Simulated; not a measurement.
What PBE and CCSD(T) cost for Be3

Be3 has 3 atoms, and is taken here as neutral and with spin multiplicity 3, which need not be its ground state. A run at the CCSD(T)/def2-QZVPPD level (108 basis functions) needed 1.8 min, on 2 threads of an Intel Xeon at 2.5 GHz (Skylake/Cascade Lake). Every run below took under five minutes.

Neighbour distances: Be–Be 1.95 to 2.14 Å. Single points, computed with an electronic-structure code. Settings: def2-TZVP (57 functions); unrestricted; no search from other starts; started from an earlier run. Each run used 4 threads of an Arm Neoverse V2.

Method   Energy (hartree)  Correlation energy (hartree)  Wall time  Notes
LDA      −43.40671         –                             0.25 s
PBE      −43.94407         –                             0.40 s
r²SCAN   −44.01130         –                             0.90 s
B3LYP    −44.04418         –                             0.75 s
HSE06    −43.95210         –                             0.45 s
r²SCANh  −44.00941         –                             0.95 s
MP2      −43.88499         −0.15630                      0.20 s     no frozen orbitals
RPA@PBE  −44.10399         −0.40412                      0.50 s     no frozen orbitals

No ratio to PBE is drawn for the higher levels, because of a start from an earlier run. ⟨S²⟩ of the unrestricted determinant reaches 2.84, against 2.00 for a pure spin state.

Another geometry was used too. Neighbour distances: Be–Be 1.94 to 2.14 Å. Single points, run with an electronic-structure code. Settings: unrestricted. Each run used 2 threads of an Intel Xeon at 2.5 GHz (Skylake/Cascade Lake).

Method   Basis                        Energy (hartree)  Correlation energy (hartree)  Wall time  Notes
PBE-D4   def2-TZVPPD (66 functions)   −43.94554         –                             33 s
B2PLYP   def2-TZVPPD (66 functions)   −43.98524         –                             26 s       no frozen orbitals
CCSD(T)  def2-QZVPPD (108 functions)  −43.97440         −0.24038                      1.8 min    no frozen orbitals

No ratio to PBE-D4/def2-TZVPPD is drawn for B2PLYP/def2-TZVPPD or CCSD(T)/def2-QZVPPD, because of different settings or searches for a lower state. ⟨S²⟩ of the unrestricted determinant reaches 2.86, against 2.00 for a pure spin state. The T1 diagnostic reaches 0.086, so coupled cluster is less dependable here than usual.

The CCSD(T)/def2-QZVPPD run was launched with:
    dft run input.yaml --threads 2 --pin off --max-ram 5120MiB --backend cpu --events-out ev --progress --plain --runs-dir out

Each time is the wall time of a single run on a host shared with other jobs, which makes it rough. The times of the program are those of a development build of December 2026. Unless noted, its times include a search for a lower state from other starts. The results hold for the settings shown, and need not be converged.
